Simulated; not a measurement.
# How long does CCSD(T) take for C3H4ClNOSi?

C3H4ClNOSi (SMILES [SiH3]c1ncoc1Cl) has 11 atoms, and is taken here as neutral and with spin multiplicity 1. A run at the CCSD(T)/def2-SVP level (126 basis functions) needed 29 s, on 2 threads of an Arm Neoverse V2. Every run below took under a minute.

Neighbour distances include: C–Cl 1.70 Å, Si–C 1.88 Å, C–O 1.36 Å, C–N 1.29 to 1.40 Å. Single points, run with an electronic-structure code. Hardware for each run: 2 threads of an Arm Neoverse V2.

| Method | Basis | Energy (hartree) | Correlation energy (hartree) | Wall time | Notes |
| --- | --- | --- | --- | --- | --- |
| MP2 | def2-TZVPP (295 functions) | −994.96523 | −1.20805 | 16 s | 15 frozen orbitals |
| CCSD(T) | def2-SVP (126 functions) | −994.25570 | −1.04426 | 29 s | 15 frozen orbitals |

No cost ratio is given, since the runs differ in settings.

Another geometry was used too. Neighbour distances include: C–Cl 1.69 Å, Si–C 1.88 Å, C–O 1.34 to 1.35 Å, C–N 1.29 to 1.37 Å. Single point, run with an electronic-structure code. Settings: def2-SVP (126 functions); no search from other starts. r²SCAN-D4 took 3.3 s on 2 threads of an Arm Neoverse V2. Result: energy −995.75599 hartree, HOMO–LUMO gap 4.93 eV.

The CCSD(T)/def2-SVP run was launched with `dft run input.yaml --threads 2 --pin off --max-ram 5220MiB --events-out events.jsonl --progress --plain --runs-dir runs`.

Times are wall-clock times, each measured once on a shared host, where other jobs can slow it. The times of the program are those of a development build of December 2026. Unless noted, its times include a search for a lower state from other starts. The results hold for the settings shown, and need not be converged.
